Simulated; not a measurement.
# Tl2Te2S: results and run times by method

The system is a crystal of composition Tl2Te2S. A run at the r²SCAN level (5 atoms, 6×6×4 k mesh) needed 32 s, on 1 thread of an Arm Neoverse V1. Every run below took under five minutes.

Cell: 5 atoms, space group P-3m1, edges of 4.764, 4.764 and 10.232 Å, angles of 90°, 90° and 120°, 40.23 Å³ per atom. Single points with forces and stress, computed with an electronic-structure code. Settings: a 6×6×4 k mesh; no spin polarisation. Each run used 1 thread of an Arm Neoverse V1.
- PBE (plane waves to 420 eV with PAW; also bands on a path, DOS, Bader charges, populations and fields on a grid): 84 s; no gap, pressure 0.0 GPa, largest force 0.002 eV/Å
- r²SCAN (plane waves to 500 eV with PAW): 32 s; no gap, pressure −0.7 GPa, largest force 0.077 eV/Å

No cost ratio is given, since the runs differ in settings.

The r²SCAN run was launched with `dft run input.yaml --threads 1 --pin off --max-ram 2560MiB --backend cpu --events-out ev --progress --plain --runs-dir out`.

Times are wall-clock times, each measured once on a host shared with other jobs, which makes it rough. The times of the program are those of a development build of December 2026. The results hold for the settings shown, and need not be converged.
